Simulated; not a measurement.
How long does r²SCAN0 take for C2H7BGaNO?

C2H7BGaNO has 13 atoms, and is taken here as neutral and with spin multiplicity 3, which need not be its ground state. A run at the r²SCAN0-D3(BJ)/def2-TZVPP level (301 basis functions) took 4.3 s, on one NVIDIA H100 GPU and 2 threads of an AMD EPYC 7R13 (Zen 3). Every run below took under ten seconds.

Neighbour distances include: Ga–O 1.84 Å, Ga–N 1.83 Å, Ga–C 2.34 Å, Ga–B 2.06 Å. Single points, run with an electronic-structure code.

Method          Basis                       Energy (hartree)  Dipole (D)  Wall time  Hardware                                            Notes
B97             STO-3G (50 functions)       −2134.29562       3.73        8.5 s      2 threads, AMD EPYC 7R13 (Zen 3)                    restricted open-shell; no search from other starts; also forces
r²SCAN0-D3(BJ)  def2-TZVPP (301 functions)  −2159.88978       –           4.3 s      1 × NVIDIA H100 + 2 threads, AMD EPYC 7R13 (Zen 3)  unrestricted

No ratio is drawn from the two times, since the runs differ in hardware and settings.

The r²SCAN0-D3(BJ)/def2-TZVPP run was launched with:
    dft run in.yaml --threads 2 --pin off --events-out ev --progress --plain --max-ram 22528MiB --backend cuda --devices 0, --max-vram 18GiB

Times are wall-clock times, each measured once on a shared host, where other jobs can slow it. Other jobs may have used the GPU too. The times of the program are those of a development build of December 2026. Unless noted, its times include a search for a lower state from other starts. Results belong to these settings; their convergence is not shown here.
